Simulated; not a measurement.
C3H2FNa: results and run times by method

C3H2FNa has 7 atoms, and is taken here as neutral and with spin multiplicity 1. A run at the r²SCAN-D4/def2-SVP level (81 basis functions) took 2.8 s, on 1 thread of an Arm Neoverse V1. Every run below took under ten seconds.

Neighbour distances: Na–C 2.17 to 3.00 Å, C–F 1.35 Å, C–C 1.30 to 1.57 Å, C–H 1.09 Å. Single points, run with an electronic-structure code. Each run used 1 thread of an Arm Neoverse V1.

Method     Basis                    Energy (hartree)  Wall time  Notes
r²SCAN-D4  def2-SVP (81 functions)  −377.16851        2.8 s      no search from other starts
HF         STO-3G (31 functions)    −371.12044        0.18 s

No cost ratio is given, since the runs differ in settings.

The r²SCAN-D4/def2-SVP run was launched with:
    dft run input.yaml --threads 1 --pin off --max-ram 2610MiB --events-out events.jsonl --progress --plain --runs-dir runs

Each time is the wall time of a single run on a shared host, where other jobs can slow it. The program was a development build of December 2026, and later builds may differ in speed. Unless noted, its times include a search for a lower state from other starts. Results belong to these settings; their convergence is not shown here.
